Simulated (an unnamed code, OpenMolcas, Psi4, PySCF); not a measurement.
# C2H6AlN at 19 levels of theory: results, times and hardware

C2H6AlN (SMILES CC#[N+][AlH3-]) has 10 atoms, and is taken here as neutral and with spin multiplicity 1. A run at the CCSD(T)/def2-QZVPP level (421 basis functions) finished in 18 s in the unnamed code, on one NVIDIA H100 GPU and 2 threads of an AMD EPYC 7R13 (Zen 3).

Neighbour distances include: Al–N 2.02 Å, C–N 1.14 Å, C–C 1.44 Å, Al–H 1.60 Å. Single points, computed with the unnamed code.

| Method | Basis | Energy (hartree) | Correlation energy (hartree) | HOMO–LUMO gap (eV) | Dipole (D) | Wall time | Hardware | Notes |
| --- | --- | --- | --- | --- | --- | --- | --- | --- |
| LDA | def2-TZVPP (219 functions) | −374.76937 | – | 3.97 | – | 1.4 s | 2 threads, AMD EPYC 7R13 (Zen 3) |  |
| revPBE-D4 | def2-TZVPP (219 functions) | −376.96686 | – | 4.14 | – | 2.0 s | 2 threads, AMD EPYC 7R13 (Zen 3) |  |
| B97M-V | def2-TZVPP (219 functions) | −376.98813 | – | 4.75 | – | 7.0 s | 2 threads, AMD EPYC 7R13 (Zen 3) |  |
| r²SCAN-D4 | def2-TZVPP (219 functions) | −376.93242 | – | 4.60 | 8.38 | 3.7 s | 2 threads, AMD EPYC 7R13 (Zen 3) | also forces |
| HSE06-D4 | def2-TZVPP (219 functions) | −376.74776 | – | 5.57 | – | 3.2 s | 2 threads, AMD EPYC 7R13 (Zen 3) |  |
| PBE0-D4 | def2-TZVPP (219 functions) | −376.76221 | – | 6.35 | – | 2.4 s | 2 threads, AMD EPYC 7R13 (Zen 3) |  |
| r²SCAN0-D4 | def2-TZVPP (219 functions) | −376.90998 | – | 6.67 | – | 3.8 s | 2 threads, AMD EPYC 7R13 (Zen 3) |  |
| B2PLYP | def2-TZVPP (219 functions) | −376.81128 | – | – | – | 4.7 s | 2 threads, AMD EPYC 7R13 (Zen 3) | 8 frozen orbitals |
| RPA@PBE | def2-TZVPP (219 functions) | −376.64710 | −1.04586 | – | – | 4.1 s | 2 threads, AMD EPYC 7R13 (Zen 3) | 8 frozen orbitals |
| CCSD(T) | def2-TZVPP (219 functions) | −376.32582 | −0.67629 | – | – | 3.3 s | 1 × NVIDIA H100 + 2 threads, AMD EPYC 7R13 (Zen 3) | 8 frozen orbitals |
| CCSD(T) | def2-QZVPP (421 functions) | −376.37371 | −0.71095 | – | – | 18 s | 1 × NVIDIA H100 + 2 threads, AMD EPYC 7R13 (Zen 3) | 8 frozen orbitals |

On like hardware and at like settings, PBE0-D4/def2-TZVPP took about 0.34 times as long as B97M-V/def2-TZVPP, and RPA@PBE/def2-TZVPP about 0.58 times. A ratio under one can come from fewer iterations or a quieter host. No ratio to B97M-V/def2-TZVPP is drawn for some of the others, because of different hardware or settings or possibly different loads on the hosts.

Neighbour distances include: Al–N 2.02 Å, C–N 1.14 Å, C–C 1.44 Å, Al–H 1.60 Å. Single points, computed with Psi4 1.11. Settings: 6-31G* (72 functions).

| Method | Energy (hartree) | Correlation energy (hartree) | HOMO–LUMO gap (eV) | Dipole (D) | Hardware | Notes |
| --- | --- | --- | --- | --- | --- | --- |
| PBE | −376.63776 | – | 4.28 | 8.07 | 1 thread, Intel Xeon 6975P-C (Granite Rapids) | also forces |
| r²SCAN | −376.84572 | – | 4.73 | 8.33 | 1 thread, Intel Xeon 6975P-C (Granite Rapids) | also forces |
| HF | −375.56978 | – | 13.72 | 8.82 | 1 thread, Intel Xeon Platinum 8259CL (Cascade Lake) |  |
| HSE06 | −376.70508 | – | 5.74 | 8.31 | 1 thread, Intel Xeon 6975P-C (Granite Rapids) | also forces |
| DSD-PBEP86 | −376.37005 | – | – | – | 1 thread, Intel Xeon Platinum 8259CL (Cascade Lake) | 8 frozen orbitals; density fitting for correlation |
| MP2 | −376.03240 | −0.46263 | – | – | 1 thread, Intel Xeon Platinum 8259CL (Cascade Lake) | 8 frozen orbitals |
| MP3 | −376.05604 | −0.48626 | – | – | 1 thread, Intel Xeon Platinum 8259CL (Cascade Lake) | 8 frozen orbitals |
| CCSD(T) | −376.08707 | −0.51729 | – | – | 1 thread, Intel Xeon Platinum 8259CL (Cascade Lake) | 8 frozen orbitals |

MP2 gives 89 % of the correlation energy of CCSD(T).

The geometry is the same as just above. Single points, run with OpenMolcas 26.06. Settings: 6-31G* (72 functions). Each one ran with 1 thread of an AMD EPYC 7R43 (Zen 3).

| Method | Energy (hartree) | Correlation energy (hartree) | HOMO–LUMO gap (eV) | Dipole (D) | Notes |
| --- | --- | --- | --- | --- | --- |
| PBE | −376.63776 | – | 4.28 | 8.07 | also forces |
| r²SCAN | −376.84575 | – | 4.73 | 8.33 | also forces |
| HF | −375.56978 | – | 13.72 | 8.82 | also forces |
| B3LYP | −376.98880 | – | 6.09 | 8.29 | also forces |
| B2PLYP | −376.68239 | – | – | – | 8 frozen orbitals |
| MP2 | −376.03240 | −0.46263 | – | – | 8 frozen orbitals |
| CCSD(T) | −376.08707 | −0.51729 | – | – | 8 frozen orbitals |

MP2 gives 89 % of the correlation energy of CCSD(T).

The geometry is the same as just above. Single points with forces, computed with PySCF 2.14.0. Each run used 1 thread of an Intel Xeon at 2.5 GHz (Skylake/Cascade Lake).

| Method | Basis | Energy (hartree) | HOMO–LUMO gap (eV) | Dipole (D) | Notes |
| --- | --- | --- | --- | --- | --- |
| PBE | aug-cc-pVDZ (150 functions) | −376.66887 | 4.14 | 8.01 |  |
| TPSS | aug-cc-pVDZ (150 functions) | −377.04609 | 4.50 | 8.12 |  |
| B3LYP | 6-31G* (76 functions) | −376.99299 | 6.09 | 8.29 | Cartesian functions |

The CCSD(T)/def2-QZVPP run was launched with `dft run in.yaml --threads 2 --pin off --events-out ev --progress --plain --max-ram 22528MiB --backend cuda --devices 0, --max-vram 18GiB`.

Times are wall-clock times, each measured once on a shared host, where other jobs can slow it. Other jobs may have used the GPU too. The unnamed code was a development build of December 2026, and later builds may differ in speed. Unless noted, its times include a search for a lower state from other starts. Results belong to these settings; their convergence is not shown here.
